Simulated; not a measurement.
# The cost of calculations on CHCaClMg

CHCaClMg (SMILES [CH]1[Mg]2[Cl]->[Ca]12) has 5 atoms, and is taken here as neutral and with spin multiplicity 3, which need not be its ground state. A run at the CCSD(T)/def2-TZVPP level (155 basis functions) took 6.4 min, on 2 threads of an Intel Xeon at 2.5 GHz (Skylake/Cascade Lake). Every run below took under ten minutes.

Neighbour distances include: Ca–Cl 2.64 Å, Ca–Mg 3.31 Å, Mg–Cl 2.54 Å, Ca–C 2.26 Å. Single point, run with an electronic-structure code. Settings: def2-TZVPP (155 functions); unrestricted. CCSD(T) (12 frozen orbitals) took 6.4 min on 2 threads of an Intel Xeon at 2.5 GHz (Skylake/Cascade Lake). Result: energy −1375.13579 hartree, correlation energy −0.77815 hartree.

⟨S²⟩ of the unrestricted determinant reaches 2.86, against 2.00 for a pure spin state. The T1 diagnostic reaches 0.063, so coupled cluster is less dependable here than usual.

Another geometry was used too. Neighbour distances include: Ca–Cl 2.64 Å, Ca–Mg 3.08 Å, Mg–Cl 2.40 Å, Ca–C 2.34 Å. Single point, computed with an electronic-structure code. Settings: def2-SVP (79 functions); unrestricted; no search from other starts. r²SCAN-D4 took 6.3 s on 2 threads of an Intel Xeon at 2.5 GHz (Skylake/Cascade Lake). Result: energy −1376.10004 hartree.

The CCSD(T)/def2-TZVPP run was launched with `dft run input.yaml --threads 2 --pin off --max-ram 4350MiB --events-out events.jsonl --progress --plain --runs-dir runs`.

Times are wall-clock times, each measured once on a shared host, where other jobs can slow it. The times of the program are those of a development build of December 2026. Unless noted, its times include a search for a lower state from other starts. The results hold for the settings shown, and need not be converged.
